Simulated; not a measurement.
How long does CCSD(T) take for C6H8B2?

C6H8B2 (SMILES Bc1cccc(B)c1) has 16 atoms, and is taken here as neutral and with spin multiplicity 1. A run at the CCSD(T)/def2-SVP level (152 basis functions) took 20 s, on 2 threads of an Intel Xeon 6975P-C (Granite Rapids). Every run below took under a minute.

Neighbour distances: C–C 1.40 to 1.42 Å, B–C 1.54 Å, C–H 1.09 to 1.10 Å, B–H 1.21 Å. Single points, run with an electronic-structure code. Each run used 2 threads of an Intel Xeon 6975P-C (Granite Rapids).

Method   Basis                       Energy (hartree)  Correlation energy (hartree)  HOMO–LUMO gap (eV)  Dipole (D)  Wall time  Notes
PBE0     def2-SVPD (224 functions)   −282.56458        –                             5.49                1.62        6.9 s      also forces
MP2      def2-TZVPP (360 functions)  −282.44522        −1.13338                      –                   –           14 s       8 frozen orbitals
CCSD(T)  def2-SVP (152 functions)    −282.04953        −1.03948                      –                   –           20 s       8 frozen orbitals

No ratio to PBE0/def2-SVPD is drawn for MP2/def2-TZVPP or CCSD(T)/def2-SVP, since the runs differ in settings.

Another geometry was used too. Neighbour distances: C–C 1.38 to 1.40 Å, B–C 1.55 Å, C–H 1.08 Å, B–H 1.17 Å. Single point, computed with an electronic-structure code. Settings: def2-SVP (152 functions); no search from other starts. r²SCAN-D4 took 1.8 s on 2 threads of an Intel Xeon 6975P-C (Granite Rapids). Result: energy −282.72736 hartree, HOMO–LUMO gap 4.13 eV.

The CCSD(T)/def2-SVP run was launched with:
    dft run input.yaml --threads 2 --pin off --max-ram 5220MiB --events-out events.jsonl --progress --plain --runs-dir runs

Each time is the wall time of a single run on a shared host, where other jobs can slow it. The program was a development build of December 2026, and later builds may differ in speed. Unless noted, its times include a search for a lower state from other starts. The results hold for the settings shown, and need not be converged.
